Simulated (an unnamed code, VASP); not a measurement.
# The cost of calculations on ClF5

The system is a crystal of composition ClF5. A relaxation of cell and atoms at the r²SCAN+rVV10 level (6 atoms, 6×6×8 k mesh) took 36 min in VASP, with 1 MPI rank on an Intel Xeon.

Starting cell: 6 atoms, space group P-62m, edges of 4.855, 4.855 and 3.156 Å, angles of 90°, 90° and 120°, 10.74 Å³ per atom. Relaxation of cell and atoms, computed with VASP 6.6.1. Settings: plane waves to 660 eV with PAW (Cl, F); a 6×6×8 k mesh; no spin polarisation. r²SCAN+rVV10 took 36 min with 1 MPI rank on an Intel Xeon. Result: relaxed volume 10.22 Å³/atom, no gap.

The time of r²SCAN+rVV10 includes a first relaxation with PBE, which took 7.4 min.

Starting cell: 6 atoms, space group P-62m, edges of 4.675, 4.675 and 4.369 Å, angles of 90°, 90° and 120°, 13.79 Å³ per atom. Relaxation of cell and atoms, computed with the unnamed code. Further output: fields on a grid. Settings: plane waves to 420 eV with PAW; a 6×6×6 k mesh; no spin polarisation; PBEsol. Result: relaxed volume 10.74 Å³/atom, no gap.

Each step of the r²SCAN+rVV10 run was launched with `mpirun -np 1 vasp_std > vasp.out`.

Each time is the wall time of a single run on a host shared with other jobs, which makes it rough. The unnamed code was a development build of December 2026. The results hold for the settings shown, and need not be converged.
